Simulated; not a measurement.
# The cost of calculations on Ta3P3

The system is a slab of composition Ta3P3. A run at the r²SCAN level (6 atoms, 8×8×1 k mesh) needed 17 s, on 4 threads of an Intel Xeon Platinum 8259CL (Cascade Lake). Every run below took under a minute.

Cell: 6 atoms, edges of 3.330, 3.330 and 20.695 Å, angles of 90°. Single points with forces and bands on a path, run with an electronic-structure code. Settings: an 8×8×1 k mesh; no spin polarisation. Each run used 4 threads of an Intel Xeon Platinum 8259CL (Cascade Lake).
- BLYP (plane waves to 420 eV with PAW): 9.1 s; no gap, largest force 1.072 eV/Å
- PBE (plane waves to 420 eV with PAW): 8.7 s; no gap, largest force 1.377 eV/Å
- r²SCAN (plane waves to 500 eV with PAW): 17 s; no gap, largest force 1.450 eV/Å

No ratio to PBE is drawn for r²SCAN, since the runs differ in settings. The forces show that the atoms are well away from equilibrium.

The r²SCAN run was launched with `dft run input.yaml --threads 4 --pin off --max-ram 11264MiB --backend cpu --events-out ev --progress --plain --runs-dir out`.

Times are wall-clock times, each measured once on a shared host, where other jobs can slow it. The program was a development build of December 2026, and later builds may differ in speed. The results hold for the settings shown, and need not be converged.
